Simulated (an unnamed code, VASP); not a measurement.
# The cost of calculations on PrBr3

The system is a crystal of composition PrBr3. A run at the r²SCAN+U level (8 atoms, 3×3×4 k mesh) finished in 39 min in VASP, with 1 MPI rank on an Intel Xeon.

Starting cell: 8 atoms, space group P6_3/m, edges of 7.886, 7.886 and 4.395 Å, angles of 90°, 90° and 120°, 29.59 Å³ per atom. Relaxation of cell and atoms, run with the unnamed code. Settings: plane waves to 660 eV with PAW (another set); a 6×6×6 k mesh; no spin polarisation; PBE. Result: relaxed volume 31.60 Å³/atom, gap 3.40 eV.

Another cell: 8 atoms, space group P6_3/m, edges of 7.780, 7.780 and 4.516 Å, angles of 90°, 90° and 120°, 29.59 Å³ per atom. Single point with forces, stress and populations, computed with VASP 6.6.1. Settings: plane waves to 800 eV with PAW (Br, Pr); a 3×3×4 k mesh; spin-polarised. r²SCAN+U (U = 4 eV on Pr) took 39 min with 1 MPI rank on an Intel Xeon. Result: no gap, pressure 1.7 GPa, largest force 0.160 eV/Å, net moment 4.00 μB.

The time of r²SCAN+U includes a first step with PBE, which took 19 min.

Each step of the r²SCAN+U run was launched with `mpirun -np 1 vasp_std > vasp.out`.

Each time is the wall time of a single run on a shared host, where other jobs can slow it. The unnamed code was a development build of December 2026. Gaps are read on the k mesh, which can miss the band edges. Some runs may not have reached the lowest state. The results hold for the settings shown, and need not be converged.
